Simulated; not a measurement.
Timings for GaHSeS: PBE, CCSD(T) and more

GaHSeS has 4 atoms, and is taken here as neutral and with spin multiplicity 1. A run at the CCSD(T)/def2-TZVPP level (152 basis functions) took 83 s, on 2 threads of an AMD EPYC. Every run below took under five minutes.

Neighbour distances: Ga–Se 2.49 Å, Se–S 2.22 Å, Ga–S 2.71 Å, S–H 1.35 Å. Single points, run with an electronic-structure code. Settings: def2-TZVPP (152 functions). Each run used 2 threads of an AMD EPYC.

Method     Energy (hartree)  Correlation energy (hartree)  HOMO–LUMO gap (eV)  Wall time  Notes
PBE-D4     −4724.45791       –                             –                   3.8 s
r²SCAN-D4  −4725.21762       –                             –                   9.0 s
B3LYP-D4   −4725.38132       –                             –                   7.5 s
PBE0-D4    −4724.59762       –                             4.91                7.0 s
ωB97M-V    −4725.00950       –                             –                   20 s
CCSD(T)    −4721.96485       −0.69679                      –                   83 s       23 frozen orbitals

With matching settings and hardware, r²SCAN-D4 took about 2.4 times as long as PBE-D4, ωB97M-V about 5.1 times and CCSD(T) about 22 times.

The CCSD(T) run was launched with:
    dft run in.yaml --threads 2 --pin off --events-out ev --progress --plain --max-ram 4352MiB

Times are wall-clock times, each measured once on a host shared with other jobs, which makes it rough. The times of the program are those of a development build of December 2026. Unless noted, its times include a search for a lower state from other starts. Results belong to these settings; their convergence is not shown here.
